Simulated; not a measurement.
# Timings for EuIr2: PBE and r²SCAN

The system is a crystal of composition EuIr2. A relaxation of cell and atoms at the r²SCAN level (6 atoms, 8×8×8 k mesh) needed 8.2 min, on 1 thread of an Arm Neoverse V1.

Starting cell: 6 atoms, space group Fd-3m, edges of 5.398 Å, angles of 60°, 18.54 Å³ per atom. Relaxations of cell and atoms, computed with an electronic-structure code. Further output: populations. Settings: an 8×8×8 k mesh; spin-polarised.

| Method | Basis | Relaxed volume (Å³/atom) | Gap (eV) | Net moment (μB) | Wall time | Hardware |
| --- | --- | --- | --- | --- | --- | --- |
| PBE | PAW, 420 eV | 18.68 | none | 12.44 | 8.5 min | 1 thread, Intel Xeon at 2.5 GHz (Skylake/Cascade Lake) |
| r²SCAN | PAW, 500 eV | 18.41 | none | 12.31 | 8.2 min | 1 thread, Arm Neoverse V1 |

No ratio is drawn from the two times, since the runs differ in hardware and settings. A busy host probably lengthened the run of PBE.

The r²SCAN run was launched with `dft run input.yaml --threads 1 --pin off --max-ram 2560MiB --backend cpu --events-out ev --progress --plain --runs-dir out`.

Times are wall-clock times, each measured once on a shared host, where other jobs can slow it. The times of the program are those of a development build of December 2026. With spin, its times can include a search for a lower state. Some runs may not have reached the lowest state. Results belong to these settings; their convergence is not shown here.
